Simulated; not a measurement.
# The cost of calculations on Si2H2O3

The system is a periodic cell of composition Si2H2O3. A run at the r²SCAN level (28 atoms, 5×5×5 k mesh) finished in 3.0 min, on 1 thread of an Arm Neoverse V1. Every run below took under five minutes.

Cell: 28 atoms, space group R-3, edges of 7.522 Å, angles of 78°, 14.32 Å³ per atom. Single points with forces, stress, populations and field gradients, computed with an electronic-structure code. Settings: a 5×5×5 k mesh; no spin polarisation. Hardware for each run: 1 thread of an Arm Neoverse V1.
- PBE (plane waves to 420 eV with PAW; also fields on a grid): 1.9 min; gap 6.38 eV, pressure 0.1 GPa, largest force 0.130 eV/Å
- r²SCAN (plane waves to 500 eV with PAW): 3.0 min; gap 6.90 eV, pressure −3.4 GPa, largest force 0.339 eV/Å

No cost ratio is given, since the runs differ in settings.

The r²SCAN run was launched with `dft run input.yaml --threads 1 --pin off --max-ram 2560MiB --backend cpu --events-out ev --progress --plain --runs-dir out`.

Each time is the wall time of a single run on a host shared with other jobs, which makes it rough. The times of the program are those of a development build of December 2026. Gaps are read on the k mesh, which can miss the band edges. Results belong to these settings; their convergence is not shown here.
